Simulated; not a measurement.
How long does RPA@PBE take for Cu5H6?

Cu5H6 has 11 atoms, and is taken here with a charge of −1 and with spin multiplicity 1. A run at the RPA@PBE/def2-TZVPD level (294 basis functions) needed 31 s, on 4 threads of an Arm Neoverse V1, building on an earlier run. Every run below took under a minute.

Neighbour distances: Cu–Cu 2.38 to 2.86 Å, Cu–H 1.61 to 1.71 Å. Single points, computed with an electronic-structure code. Settings: def2-TZVPD (294 functions); no search from other starts; started from an earlier run. Each run used 4 threads of an Arm Neoverse V1.

Method     Energy (hartree)  Correlation energy (hartree)  HOMO–LUMO gap (eV)  Wall time  Notes
PBE-D4     −8205.23394       –                             2.12                11 s       also forces
r²SCAN-D4  −8206.38913       –                             2.44                18 s
BHLYP-D4   −8206.06060       –                             6.14                25 s
PBE0-D4    −8205.18530       –                             4.25                26 s
B2PLYP     −8204.88241       –                             –                   30 s       45 frozen orbitals
MP2        −8200.57343       −2.42129                      –                   21 s       45 frozen orbitals
RPA@PBE    −8200.92070       −3.03542                      –                   31 s       45 frozen orbitals

No ratio to PBE-D4 is drawn for the higher levels, since the runs differ in settings.

The RPA@PBE run was launched with:
    dft run in.yaml --threads 4 --pin off --events-out ev --progress --plain --max-ram 4787MiB

Each time is the wall time of a single run on a shared host, where other jobs can slow it. The program was a development build of December 2026, and later builds may differ in speed. The results hold for the settings shown, and need not be converged.
